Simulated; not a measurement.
# C4H3BBrF at 2 levels of theory: results, times and hardware

C4H3BBrF (SMILES FC1=C(Br)BC=C1) has 10 atoms, and is taken here as neutral and with spin multiplicity 1. A run at the r²SCAN-D4/def2-SVP level (131 basis functions) needed 2.6 s, on 2 threads of an Intel Xeon Platinum 8259CL (Cascade Lake). Every run below took under ten seconds.

Neighbour distances include: C–Br 1.89 Å, C–F 1.33 Å, C–C 1.34 to 1.48 Å, B–C 1.57 Å. Single points, computed with an electronic-structure code. Each one ran with 2 threads of an Intel Xeon Platinum 8259CL (Cascade Lake).
- r²SCAN-D4 (def2-SVP, 131 functions; no search from other starts): 2.6 s; energy −2852.33033 hartree, HOMO–LUMO gap 1.57 eV
- HF (STO-3G, 51 functions): 0.52 s; energy −2818.37977 hartree

No ratio is drawn from the two times, since the runs differ in settings.

The r²SCAN-D4/def2-SVP run was launched with `dft run input.yaml --threads 2 --pin off --max-ram 5220MiB --events-out events.jsonl --progress --plain --runs-dir runs`.

Each time is the wall time of a single run on a shared host, where other jobs can slow it. The times of the program are those of a development build of December 2026. Unless noted, its times include a search for a lower state from other starts. The results hold for the settings shown, and need not be converged.
